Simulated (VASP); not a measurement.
# Timings for PbSbF: PBE and r²SCAN

The system is a crystal of composition PbSbF. A run at the r²SCAN level (6 atoms, 8×8×5 k mesh) needed 16 min in VASP, with 1 MPI rank on an AMD EPYC (Zen 4).

Cell: 6 atoms, space group P4/nmm, edges of 4.118, 4.118 and 7.477 Å, angles of 90°, 21.13 Å³ per atom. Single point with forces and stress, computed with VASP 6.6.1. Settings: plane waves to 660 eV with PAW (F, Pb_d, Sb); an 8×8×5 k mesh; no spin polarisation. r²SCAN took 16 min with 1 MPI rank on an AMD EPYC (Zen 4). Result: no gap, pressure 6.2 GPa, largest force 1.584 eV/Å.

The forces show that the atoms are well away from equilibrium. The time of r²SCAN includes a first step with PBE, which took 3.8 min.

Another cell: 6 atoms, space group P4/nmm, edges of 4.177, 4.177 and 7.363 Å, angles of 90°, 21.41 Å³ per atom. Single point with forces, stress and fields on a grid, computed with VASP 6.6.1. Settings: plane waves to 600 eV with PAW (F, Pb_d, Sb); an 8×8×5 k mesh; no spin polarisation. PBE took 3.0 min with 1 MPI rank on an AMD EPYC (Zen 5). Result: no gap, pressure 38.5 GPa, largest force 11.188 eV/Å.

The forces show that the atoms are well away from equilibrium.

Each step of the r²SCAN run was launched with `mpirun -np 1 vasp_std > vasp.out`.

Each time is the wall time of a single run on a shared host, where other jobs can slow it. The results hold for the settings shown, and need not be converged.
